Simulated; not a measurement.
# The cost of calculations on C3H4N

C3H4N has 8 atoms, and is taken here with a charge of −1 and with spin multiplicity 1. A run at the CCSD(T)/def2-TZVPPD level (216 basis functions) finished in 92 s, on 2 threads of an Arm Neoverse V2. Every run below took under five minutes.

Neighbour distances: C–N 1.32 Å, C–C 1.36 to 1.48 Å, N–H 1.00 to 1.04 Å, C–H 1.10 to 1.11 Å. Single points, run with an electronic-structure code. Settings: def2-TZVPPD (216 functions). Each one ran with 2 threads of an Arm Neoverse V2.

| Method | Energy (hartree) | Correlation energy (hartree) | HOMO–LUMO gap (eV) | Wall time | Notes |
| --- | --- | --- | --- | --- | --- |
| PBE-D4 | −171.19536 | – | – | 2.2 s |  |
| r²SCAN-D4 | −171.30298 | – | – | 4.8 s |  |
| B3LYP-D4 | −171.42554 | – | – | 3.3 s |  |
| PBE0-D4 | −171.20089 | – | 4.10 | 2.9 s |  |
| ωB97M-V | −171.33896 | – | – | 9.5 s |  |
| CCSD(T) | −171.04266 | −0.75351 | – | 92 s | 4 frozen orbitals |

On like hardware and at like settings, r²SCAN-D4 took about 2.1 times as long as PBE-D4, ωB97M-V about 4.2 times and CCSD(T) about 41 times. The highest filled level lies above zero in at least one run, where the extra charge is then held only by the finite basis.

The CCSD(T) run was launched with `dft run in.yaml --threads 2 --pin off --events-out ev --progress --plain --max-ram 4352MiB`.

Each time is the wall time of a single run on a shared host, where other jobs can slow it. The times of the program are those of a development build of December 2026. Unless noted, its times include a search for a lower state from other starts. Results belong to these settings; their convergence is not shown here.
